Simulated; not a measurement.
# Li5Al5: results and run times by method

Li5Al5 has 10 atoms, and is taken here with a charge of +1 and with spin multiplicity 2. A run at the CCSD(T)/def2-SVP level (135 basis functions) finished in 38 s, on 4 threads of an Arm Neoverse V2, building on an earlier run. Every run below took under a minute.

Neighbour distances: Al–Al 2.60 to 2.76 Å, Li–Al 2.77 to 2.83 Å. Single points, run with an electronic-structure code. Settings: unrestricted; no search from other starts. Hardware for each run: 4 threads of an Arm Neoverse V2.

| Method | Basis | Energy (hartree) | Correlation energy (hartree) | Wall time | Notes |
| --- | --- | --- | --- | --- | --- |
| LDA | def2-TZVP (255 functions) | −1243.87502 | – | 3.8 s | started from an earlier run |
| PBE-D4 | def2-TZVP (255 functions) | −1248.98985 | – | 10 s | started from an earlier run; also forces |
| r²SCAN-D4 | def2-TZVP (255 functions) | −1249.60002 | – | 24 s | started from an earlier run |
| HF | STO-3G (70 functions) | −1231.89616 | – | 0.60 s |  |
| PBE0-D4 | def2-TZVP (255 functions) | −1249.10458 | – | 21 s | started from an earlier run |
| PBE-QIDH | def2-TZVP (255 functions) | −1248.65947 | – | 34 s | 25 frozen orbitals; started from an earlier run |
| MP2 | def2-TZVP (255 functions) | −1247.36038 | −0.62338 | 13 s | 25 frozen orbitals; started from an earlier run |
| CCSD(T) | def2-SVP (135 functions) | −1246.76518 | −0.47426 | 38 s | 25 frozen orbitals; started from an earlier run |

No ratio to PBE-D4/def2-TZVP is drawn for the higher levels, since the runs differ in settings. ⟨S²⟩ of the unrestricted determinant reaches 1.76, against 0.75 for a pure spin state. The T1 diagnostic reaches 0.072, so coupled cluster is less dependable here than usual.

The CCSD(T)/def2-SVP run was launched with `dft run in.yaml --threads 4 --pin off --events-out ev --progress --plain --max-ram 4787MiB`.

Each time is the wall time of a single run on a shared host, where other jobs can slow it. The times of the program are those of a development build of December 2026. Results belong to these settings; their convergence is not shown here.
